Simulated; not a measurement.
C5H5BrCl2: results and run times by method

C5H5BrCl2 (SMILES C=C(Cl)C=C(Br)CCl) has 13 atoms, and is taken here as neutral and with spin multiplicity 3, which need not be its ground state. A run at the PBE0/def2-SVPD level (235 basis functions) took 29 s, on 4 threads of an Arm Neoverse V1. Every run below took under a minute.

Neighbour distances: C–Br 1.90 Å, C–Cl 1.76 to 1.82 Å, C–C 1.34 to 1.49 Å, C–H 1.09 to 1.10 Å. Single point, computed with an electronic-structure code. Settings: def2-SVPD (235 functions); unrestricted. PBE0 took 29 s on 4 threads of an Arm Neoverse V1. Result: energy −3686.39705 hartree.

Another geometry was used too. Neighbour distances: C–Br 1.91 Å, C–Cl 1.74 to 1.80 Å, C–C 1.33 to 1.48 Å, C–H 1.08 to 1.09 Å. Single point, run with an electronic-structure code. Settings: def2-SVP (163 functions); unrestricted; no search from other starts. r²SCAN-D4 took 8.4 s on 4 threads of an Arm Neoverse V1. Result: energy −3687.02297 hartree.

The PBE0/def2-SVPD run was launched with:
    dft run input.yaml --threads 4 --pin off --max-ram 7830MiB --events-out events.jsonl --progress --plain --runs-dir runs

Each time is the wall time of a single run on a host shared with other jobs, which makes it rough. The times of the program are those of a development build of December 2026. Unless noted, its times include a search for a lower state from other starts. The results hold for the settings shown, and need not be converged.
